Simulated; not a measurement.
# What r²SCAN and CCSD(T) cost for CH3AlBrFSi

CH3AlBrFSi (SMILES C=[SiH][Al]([F])[Br]) has 8 atoms, and is taken here as neutral and with spin multiplicity 1. A run at the CCSD(T)/def2-SVP level (111 basis functions) needed 8.4 s, on 2 threads of an Intel Xeon 6975P-C (Granite Rapids).

Neighbour distances include: Al–Br 2.24 Å, Al–Si 2.39 Å, Al–F 1.66 Å, Si–C 1.72 Å. Single points, computed with an electronic-structure code. Each run used 2 threads of an Intel Xeon 6975P-C (Granite Rapids).
- MP2 (def2-TZVPP, 236 functions; 21 frozen orbitals): 5.7 s; energy −3243.37901 hartree, correlation energy −0.87673 hartree
- CCSD(T) (def2-SVP, 111 functions; 21 frozen orbitals): 8.4 s; energy −3242.58311 hartree, correlation energy −0.75740 hartree

No ratio is drawn from the two times, since the runs differ in settings.

Another geometry was used too. Neighbour distances include: Al–Br 2.27 Å, Al–Si 2.39 Å, Al–F 1.66 Å, Si–C 1.76 Å. Single point, computed with an electronic-structure code. Settings: def2-SVP (111 functions); no search from other starts. r²SCAN-D4 took 1.1 s on 2 threads of an Intel Xeon 6975P-C (Granite Rapids). Result: energy −3245.21417 hartree, HOMO–LUMO gap 3.27 eV.

The CCSD(T)/def2-SVP run was launched with `dft run input.yaml --threads 2 --pin off --max-ram 4350MiB --events-out events.jsonl --progress --plain --runs-dir runs`.

Times are wall-clock times, each measured once on a shared host, where other jobs can slow it. The times of the program are those of a development build of December 2026. Unless noted, its times include a search for a lower state from other starts. The results hold for the settings shown, and need not be converged.
